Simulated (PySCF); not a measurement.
The cost of calculations on BSi3H7O4

BSi3H7O4 (SMILES BO[SiH]1O[SiH2]O[SiH2]O1) has 15 atoms, and is taken here as neutral and with spin multiplicity 1. An NMR calculation at the PBE0/pcSseg-1 level (192 basis functions) finished in 66 s in PySCF, on 1 thread of an Arm Neoverse N1.

Neighbour distances: Si–O 1.60 to 1.63 Å, B–O 1.31 Å, Si–H 1.45 Å, B–H 1.18 Å. NMR calculations with field gradients, computed with PySCF 2.14.0 (with in-house routines). Settings: density fitting. Each run used 1 thread of an Arm Neoverse N1.

Method  Basis                     Mean H shielding (ppm)  HOMO–LUMO gap (eV)  Wall time  Notes
OPBE    pcSseg-0 (98 functions)   26.92                   5.61                26 s
PBE0    pcSseg-1 (192 functions)  26.44                   7.87                66 s       also fields on a grid

No cost ratio is given, since the runs differ in settings.

Each time is the wall time of a single run on a host shared with other jobs, which makes it rough. The results hold for the settings shown, and need not be converged.
